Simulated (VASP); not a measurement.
# Timings for CoNiO2: PBE and r²SCAN

The system is a crystal of composition CoNiO2. A run at the r²SCAN level (4 atoms, 9×9×6 k mesh) finished in 11 min in VASP, with 1 MPI rank on an AMD EPYC (Zen 5).

Cell: 4 atoms, space group P4/mmm, edges of 3.014, 3.014 and 4.222 Å, angles of 90°, 9.59 Å³ per atom. Single points with forces, stress and populations, computed with VASP 6.6.1. Settings: spin-polarised.

| Method | Basis | k mesh | Gap (eV) | Pressure (GPa) | Net moment (μB) | Wall time | Hardware | Notes |
| --- | --- | --- | --- | --- | --- | --- | --- | --- |
| PBE | PAW (Co, Ni, O), 600 eV | 14×14×10 | none | −3.2 | 4.49 | 5.2 min | 1 MPI rank, Intel Xeon (Emerald Rapids) | also fields on a grid |
| r²SCAN | PAW (Co, Ni, O), 660 eV | 9×9×6 | none | −5.6 | 4.89 | 11 min | 1 MPI rank, AMD EPYC (Zen 5) |  |

No cost ratio is given, since the runs differ in hardware and settings. The time of r²SCAN includes a first step with PBE, which took 3.5 min.

Each step of the r²SCAN run was launched with `mpirun -np 1 vasp_std > vasp.out`.

Each time is the wall time of a single run on a host shared with other jobs, which makes it rough. Results belong to these settings; their convergence is not shown here.
